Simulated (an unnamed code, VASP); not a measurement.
# The cost of calculations on Cs2HgS2

The system is a crystal of composition Cs2HgS2. A run at the PBE0 level (10 atoms, 2×1×3 k mesh) took 1.8 min in the unnamed code, on 2 threads of an Intel Xeon Platinum 8488C (Sapphire Rapids).

Starting cell: 10 atoms, space group Pbam, edges of 7.995, 10.091 and 4.602 Å, angles of 90°, 37.13 Å³ per atom. Relaxation of cell and atoms, computed with the unnamed code. Further output: DOS, Bader charges, populations and fields on a grid. Settings: plane waves to 420 eV with PAW; a 4×4×6 k mesh; no spin polarisation; started from an earlier run. PBE took 3.4 min on 2 threads of an Arm Neoverse V1. Result: relaxed volume 39.50 Å³/atom, gap 2.19 eV.

Another cell: 10 atoms, space group Pbam, edges of 7.928, 10.006 and 4.563 Å, angles of 90°, 36.20 Å³ per atom. Single point with forces, stress, DOS, Bader charges, populations and fields on a grid, run with the unnamed code. Settings: plane waves to 420 eV with PAW; a 2×1×3 k mesh; no spin polarisation. PBE0 took 1.8 min on 2 threads of an Intel Xeon Platinum 8488C (Sapphire Rapids). Result: gap 3.95 eV, pressure 0.5 GPa, largest force 0.477 eV/Å.

Another cell: 10 atoms, space group Pbam, edges of 7.937, 10.018 and 4.569 Å, angles of 90°, 36.33 Å³ per atom. Single point with forces, stress and fields on a grid, computed with VASP 6.6.1. Settings: plane waves to 550 eV with PAW (Cs_sv, Hg, S); a 4×3×6 k mesh; no spin polarisation; r²SCAN with 1 MPI rank on an AMD EPYC (Zen 5). Result: gap 2.57 eV, pressure 0.4 GPa, largest force 0.326 eV/Å.

The PBE0 run was launched with `dft run input.yaml --threads 2 --pin off --max-ram 5120MiB --backend cpu --events-out ev --progress --plain --runs-dir out`.

Times are wall-clock times, each measured once on a host shared with other jobs, which makes it rough. The unnamed code was a development build of December 2026, and later builds may differ in speed. Gaps are read on the k mesh, which can miss the band edges. Results belong to these settings; their convergence is not shown here.
